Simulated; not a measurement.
What PBE and PBE0 cost for Sr6O5

Sr6O5 has 11 atoms, and is taken here with a charge of −1 and with spin multiplicity 2. A run at the PBE0-D4/def2-TZVP level (353 basis functions) took 2.5 min, on 4 threads of an Intel Xeon 6975P-C (Granite Rapids).

Neighbour distances: Sr–Sr 3.42 to 4.27 Å, Sr–O 2.26 to 2.34 Å. Single points, run with an electronic-structure code. Settings: def2-TZVP (353 functions); unrestricted; no search from other starts; core potential. Each run used 4 threads of an Intel Xeon 6975P-C (Granite Rapids).

Method     Energy (hartree)  Wall time  Notes
PBE-D4     −560.80594        29 s       started from an earlier run
r²SCAN-D4  −561.08052        66 s       started from an earlier run
PBE0-D4    −560.71094        2.5 min

No ratio to PBE-D4 is drawn for r²SCAN-D4 or PBE0-D4, because of different settings or a start from an earlier run. The highest filled level lies above zero in at least one run, where the extra charge is then held only by the finite basis. ⟨S²⟩ of the unrestricted determinant reaches 0.94, against 0.75 for a pure spin state.

The PBE0-D4 run was launched with:
    dft run in.yaml --threads 4 --pin off --events-out ev --progress --plain --max-ram 6963MiB

Times are wall-clock times, each measured once on a shared host, where other jobs can slow it. The times of the program are those of a development build of December 2026. Results belong to these settings; their convergence is not shown here.
